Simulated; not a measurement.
# CHCl2: results and run times by method

CHCl2 has 4 atoms, and is taken here with a charge of −1 and with spin multiplicity 1. A run at the CCSD(T)/def2-TZVPPD level (156 basis functions) took 49 s, on 2 threads of an Arm Neoverse V2. Every run below took under a minute.

Neighbour distances: C–Cl 1.73 Å, Cl–H 1.42 Å. No bond of normal length joins HCl and CCl, which come within 1.81 Å. Single points, run with an electronic-structure code. Settings: def2-TZVPPD (156 functions). Hardware for each run: 2 threads of an Arm Neoverse V2.

| Method | Energy (hartree) | Correlation energy (hartree) | HOMO–LUMO gap (eV) | Wall time | Notes |
| --- | --- | --- | --- | --- | --- |
| PBE-D4 | −958.58791 | – | – | 3.4 s |  |
| r²SCAN-D4 | −958.91826 | – | – | 6.5 s |  |
| B3LYP-D4 | −959.04628 | – | – | 4.3 s |  |
| PBE0-D4 | −958.65241 | – | 2.01 | 4.1 s |  |
| ωB97M-V | −958.94081 | – | – | 16 s |  |
| CCSD(T) | −957.94223 | −0.62536 | – | 49 s | 11 frozen orbitals |

On like hardware and at like settings, r²SCAN-D4 took about 1.9 times as long as PBE-D4, ωB97M-V about 4.8 times and CCSD(T) about 14 times. The highest filled level lies above zero in at least one run, where the extra charge is then held only by the finite basis.

The CCSD(T) run was launched with `dft run in.yaml --threads 2 --pin off --events-out ev --progress --plain --max-ram 4352MiB`.

Each time is the wall time of a single run on a shared host, where other jobs can slow it. The times of the program are those of a development build of December 2026. Unless noted, its times include a search for a lower state from other starts. Results belong to these settings; their convergence is not shown here.
